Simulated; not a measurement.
# The cost of calculations on C2H7BSi

C2H7BSi (SMILES B[SiH]1CC1) has 11 atoms, and is taken here as neutral and with spin multiplicity 1. A geometry optimisation at the PBE0-D4/def2-SVP level (95 basis functions) needed 29 s, on 2 threads of an Arm Neoverse V1. Every run below took under a minute.

Neighbour distances at the start include: Si–C 1.88 to 1.89 Å, B–Si 1.87 Å, C–C 1.50 Å, Si–H 1.50 Å. Geometry optimisation, run with an electronic-structure code. Settings: def2-SVP (95 functions). PBE0-D4 took 29 s on 2 threads of an Arm Neoverse V1. Result: energy −394.27322 hartree, dipole 0.85 D.

Neighbour distances at the start include: Si–C 1.92 Å, B–Si 1.90 Å, C–C 1.49 Å, Si–H 1.47 Å. Geometry optimisation, computed with an electronic-structure code. Settings: def2-SVP (95 functions); unrestricted. B3LYP took 35 s on 2 threads of an Arm Neoverse N1. Result: energy −394.55075 hartree, dipole 0.84 D.

The PBE0-D4 run was launched with `dft run input.yaml --threads 2 --pin off --max-ram 3072MiB --backend cpu --events-out ev --progress --plain --runs-dir out`.

Each time is the wall time of a single run on a shared host, where other jobs can slow it. The program was a development build of December 2026, and later builds may differ in speed. Unless noted, its times include a search for a lower state from other starts. The results hold for the settings shown, and need not be converged.
